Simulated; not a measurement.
What PBE and r²SCAN cost for OsCo

The system is a crystal of composition OsCo. A run at the r²SCAN level (2 atoms, 18×18×10 k mesh) took 19 s, on 1 thread of an Intel Xeon at 2.6 GHz (Ice Lake).

Cell: 2 atoms, space group P-6m2, edges of 2.671, 2.671 and 4.117 Å, angles of 90°, 90° and 120°, 12.72 Å³ per atom. Single points with forces and stress, computed with an electronic-structure code. Settings: an 18×18×10 k mesh; no spin polarisation. Hardware for each run: 1 thread of an Intel Xeon at 2.6 GHz (Ice Lake).

Method  Basis        Gap (eV)  Pressure (GPa)  Wall time
PBE     PAW, 420 eV  none      −4.3            6.7 s
r²SCAN  PAW, 500 eV  none      −12.3           19 s

No ratio is drawn from the two times, since the runs differ in settings.

The r²SCAN run was launched with:
    dft run input.yaml --threads 1 --pin off --max-ram 2560MiB --backend cpu --events-out ev --progress --plain --runs-dir out

Each time is the wall time of a single run on a host shared with other jobs, which makes it rough. The program was a development build of December 2026, and later builds may differ in speed. The results hold for the settings shown, and need not be converged.
